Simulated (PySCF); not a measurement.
# The cost of calculations on C10H18

C10H18 (SMILES CCCC1CC1C1CCC1) has 28 atoms, and is taken here as neutral and with spin multiplicity 1. An NMR calculation at the PBE0/pcSseg-1 level (260 basis functions) took 44 s in PySCF, on 1 thread of an Intel Xeon 6975P-C (Granite Rapids).

Neighbour distances: C–C 1.50 to 1.54 Å, C–H 1.09 to 1.11 Å. NMR calculations, computed with PySCF 2.14.0 (with in-house routines). Settings: pcSseg-1 (260 functions); density fitting. Each run used 1 thread of an Intel Xeon 6975P-C (Granite Rapids).

| Method | Mean C shielding (ppm) | Mean H shielding (ppm) | HOMO–LUMO gap (eV) | Wall time | Notes |
| --- | --- | --- | --- | --- | --- |
| PBE0 | 157.8 | 30.18 | 8.84 | 44 s | also field gradients |
| ωB97X-D | 158.4 | 30.32 | 12.49 | 57 s |  |

No ratio is drawn from the two times, since the runs differ in settings.

Times are wall-clock times, each measured once on a host shared with other jobs, which makes it rough. Results belong to these settings; their convergence is not shown here.
